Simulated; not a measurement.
# NaSi2H5: results and run times by method

NaSi2H5 (SMILES [SiH2+][Na-][SiH3]) has 8 atoms, and is taken here as neutral and with spin multiplicity 1. A run at the r²SCAN-D4/def2-SVP level (76 basis functions) needed 3.6 s, on 1 thread of an Arm Neoverse V1. Every run below took under ten seconds.

Neighbour distances: Na–Si 2.82 to 3.02 Å, Si–H 1.47 to 1.48 Å. Single points, computed with an electronic-structure code. Each one ran with 1 thread of an Arm Neoverse V1.

| Method | Basis | Energy (hartree) | Wall time | Notes |
| --- | --- | --- | --- | --- |
| r²SCAN-D4 | def2-SVP (76 functions) | −743.84806 | 3.6 s | no search from other starts |
| HF | STO-3G (32 functions) | −733.81604 | 0.14 s |  |

No ratio is drawn from the two times, since the runs differ in settings.

The r²SCAN-D4/def2-SVP run was launched with `dft run input.yaml --threads 1 --pin off --max-ram 2610MiB --events-out events.jsonl --progress --plain --runs-dir runs`.

Each time is the wall time of a single run on a host shared with other jobs, which makes it rough. The program was a development build of December 2026, and later builds may differ in speed. Unless noted, its times include a search for a lower state from other starts. The results hold for the settings shown, and need not be converged.
